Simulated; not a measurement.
# Timings for CuF: PBE, CCSD(T) and more

CuF has 2 atoms, and is taken here as neutral and with spin multiplicity 3, which need not be its ground state. A run at the CCSD(T)/def2-QZVPP level (157 basis functions) finished in 12 s, on one NVIDIA H100 GPU and 2 threads of an AMD EPYC 7R13 (Zen 3). Every run below took under a minute.

Neighbour distances: Cu–F 1.76 Å. Single points, computed with an electronic-structure code. Settings: unrestricted.

| Method | Basis | Energy (hartree) | Correlation energy (hartree) | Wall time | Hardware | Notes |
| --- | --- | --- | --- | --- | --- | --- |
| BLYP | def2-QZVPP (157 functions) | −1740.48687 | – | 9.5 s | 1 × NVIDIA H100 + 2 threads, AMD EPYC 7R13 (Zen 3) |  |
| PBE | def2-QZVPP (157 functions) | −1740.05292 | – | 8.5 s | 1 × NVIDIA H100 + 2 threads, AMD EPYC 7R13 (Zen 3) |  |
| B97M-V | def2-QZVPP (157 functions) | −1740.01228 | – | 11 s | 1 × NVIDIA H100 + 2 threads, AMD EPYC 7R13 (Zen 3) |  |
| r²SCAN | def2-QZVPP (157 functions) | −1740.34135 | – | 7.0 s | 1 × NVIDIA H100 + 2 threads, AMD EPYC 7R13 (Zen 3) |  |
| HF | def2-QZVPP (157 functions) | −1738.47904 | – | 14 s | 1 thread, AMD EPYC 7R13 (Zen 3) |  |
| B3LYP | def2-QZVPP (157 functions) | −1740.44345 | – | 7.0 s | 1 × NVIDIA H100 + 2 threads, AMD EPYC 7R13 (Zen 3) |  |
| PBE0 | def2-QZVPP (157 functions) | −1740.05342 | – | 6.5 s | 1 × NVIDIA H100 + 2 threads, AMD EPYC 7R13 (Zen 3) |  |
| ωB97M-V | def2-QZVPP (157 functions) | −1740.27221 | – | 7.5 s | 1 × NVIDIA H100 + 2 threads, AMD EPYC 7R13 (Zen 3) |  |
| B2PLYP | def2-QZVPP (157 functions) | −1740.06672 | – | 9.0 s | 1 × NVIDIA H100 + 2 threads, AMD EPYC 7R13 (Zen 3) | 10 frozen orbitals |
| RPA@PBE | def2-SVP (45 functions) | −1738.61208 | −0.63495 | 8.0 s | 1 thread, Arm Neoverse V2 | 10 frozen orbitals |
| CCSD(T) | def2-QZVPP (157 functions) | −1739.16544 | −0.68638 | 12 s | 1 × NVIDIA H100 + 2 threads, AMD EPYC 7R13 (Zen 3) | 10 frozen orbitals |
| CCSDT(Q) | def2-SVP (45 functions) | −1738.46211 | −0.40356 | 41 s | 1 thread, Arm Neoverse V2 | 10 frozen orbitals |

No ratio to PBE/def2-QZVPP is drawn for the higher levels, because of different hardware or settings or searches for a lower state.

The CCSD(T)/def2-QZVPP run was launched with `dft run in.yaml --threads 2 --pin off --events-out ev --progress --plain --max-ram 24576MiB --backend cuda --devices 0, --max-vram 18GiB`.

Times are wall-clock times, each measured once on a host shared with other jobs, which makes it rough. Other jobs may have used the GPU too. The times of the program are those of a development build of December 2026. Unless noted, its times include a search for a lower state from other starts. The results hold for the settings shown, and need not be converged.
